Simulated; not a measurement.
How long does B3LYP take for CH6BBrFN?

CH6BBrFN has 11 atoms, and is taken here as neutral and with spin multiplicity 1. A geometry optimisation at the B3LYP/def2-SVP level (118 basis functions) took 30 s, on 4 threads of an Arm Neoverse V2.

Neighbour distances at the start include: B–Br 2.03 Å, B–N 1.39 Å, B–C 1.57 Å, F–H 0.93 Å. No bond of normal length joins CH5BBrN and HF, which come within 2.53 Å. Geometry optimisation, run with an electronic-structure code. Settings: def2-SVP (118 functions). B3LYP took 30 s on 4 threads of an Arm Neoverse V2. Result: energy −2794.97347 hartree, dipole 2.92 D.

Neighbour distances at the start include: B–Br 2.03 Å, B–N 1.38 Å, B–C 1.57 Å, F–H 0.91 Å. No bond of normal length joins CH5BBrN and HF, which come within 2.53 Å. Geometry optimisation, run with an electronic-structure code. Settings: def2-SVP (118 functions). HF took 39 s on 2 threads of an Arm Neoverse V2. Result: energy −2791.97310 hartree, dipole 2.81 D.

The B3LYP run was launched with:
    dft run input.yaml --threads 4 --pin off --max-ram 5120MiB --backend cpu --events-out ev --progress --plain --runs-dir out

Times are wall-clock times, each measured once on a shared host, where other jobs can slow it. The times of the program are those of a development build of December 2026. Unless noted, its times include a search for a lower state from other starts. Results belong to these settings; their convergence is not shown here.
